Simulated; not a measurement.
# How long does PBE0 take for C2H4Ga2?

C2H4Ga2 has 8 atoms, and is taken here as neutral and with spin multiplicity 3, which need not be its ground state. A run at the PBE0/def2-TZVPD level (218 basis functions) took 40 s, on 2 threads of an Intel Xeon 6975P-C (Granite Rapids). Every run below took under a minute.

Neighbour distances: Ga–C 2.10 Å, C–C 1.54 Å, C–H 1.11 Å. Single point, computed with an electronic-structure code. Settings: def2-TZVPD (218 functions); unrestricted. PBE0 took 40 s on 2 threads of an Intel Xeon 6975P-C (Granite Rapids). Result: energy −3927.63798 hartree.

Another geometry was used too. Neighbour distances: Ga–C 2.13 Å, C–C 1.58 Å, C–H 1.11 Å. Single point, computed with an electronic-structure code. Settings: def2-SVP (112 functions); unrestricted; no search from other starts. r²SCAN-D4 took 2.8 s on 2 threads of an Intel Xeon 6975P-C (Granite Rapids). Result: energy −3927.59254 hartree.

The PBE0/def2-TZVPD run was launched with `dft run input.yaml --threads 2 --pin off --max-ram 4350MiB --events-out events.jsonl --progress --plain --runs-dir runs`.

Times are wall-clock times, each measured once on a shared host, where other jobs can slow it. The program was a development build of December 2026, and later builds may differ in speed. Unless noted, its times include a search for a lower state from other starts. The results hold for the settings shown, and need not be converged.
